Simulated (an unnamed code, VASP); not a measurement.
# RuBi2: results and run times by method

The system is a crystal of composition RuBi2. A relaxation of cell and atoms at the r²SCAN level (3 atoms, 8×8×8 k mesh) took 2.9 min in the unnamed code, on 1 thread of an Arm Neoverse V2.

Starting cell: 3 atoms, space group I4/mmm, edges of 5.204 Å, angles of 141.8°, 141.8° and 55.2°, 17.88 Å³ per atom. Relaxation of cell and atoms, run with the unnamed code. Settings: plane waves to 500 eV with PAW; an 8×8×8 k mesh; no spin polarisation. r²SCAN took 2.9 min on 1 thread of an Arm Neoverse V2. Result: relaxed volume 24.39 Å³/atom, no gap.

Another cell: 3 atoms, space group I4/mmm, edges of 7.143 Å, angles of 153.1°, 153.1° and 38.3°, 24.75 Å³ per atom. Single point with forces and stress, run with VASP 6.6.1. Settings: plane waves to 500 eV with PAW (Bi_d, Ru_pv); an 18×18×18 k mesh; no spin polarisation; PBE-D3(BJ)+U (U = 1 eV on Ru). Result: no gap, pressure −3.7 GPa, largest force 0.005 eV/Å.

The r²SCAN run was launched with `dft run input.yaml --threads 1 --pin off --max-ram 2560MiB --backend cpu --events-out ev --progress --plain --runs-dir out`.

Each time is the wall time of a single run on a shared host, where other jobs can slow it. The unnamed code was a development build of December 2026, and later builds may differ in speed. The results hold for the settings shown, and need not be converged.
